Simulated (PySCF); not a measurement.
# C6H9F3O at 2 levels of theory: results, times and hardware

C6H9F3O (SMILES FC(F)(F)C1CCCCO1) has 19 atoms, and is taken here as neutral and with spin multiplicity 1. An NMR calculation at the PBE0/pcSseg-1 level (215 basis functions) finished in 30 s in PySCF, on 1 thread of an Arm Neoverse V2.

Neighbour distances: C–F 1.34 to 1.35 Å, C–O 1.40 to 1.42 Å, C–C 1.53 Å, C–H 1.09 to 1.11 Å. NMR calculation, computed with PySCF 2.14.0 (with in-house routines). Settings: pcSseg-1 (215 functions); density fitting. PBE0 took 30 s on 1 thread of an Arm Neoverse V2. Result: mean C shielding 125.2 ppm, mean H shielding 29.37 ppm, HOMO–LUMO gap 9.07 eV.

Another geometry was used too. Neighbour distances: C–F 1.33 to 1.34 Å, C–O 1.40 to 1.42 Å, C–C 1.53 to 1.54 Å, C–H 1.09 to 1.10 Å. Single point, computed with PySCF 2.14.0 (with in-house routines). Settings: def2-SVP (185 functions); density fitting. BLYP took 27 s on 1 thread of an Arm Neoverse V2. Result: energy −608.18296 hartree, HOMO–LUMO gap 6.61 eV, dipole 1.96 D.

Each time is the wall time of a single run on a host shared with other jobs, which makes it rough. Results belong to these settings; their convergence is not shown here.
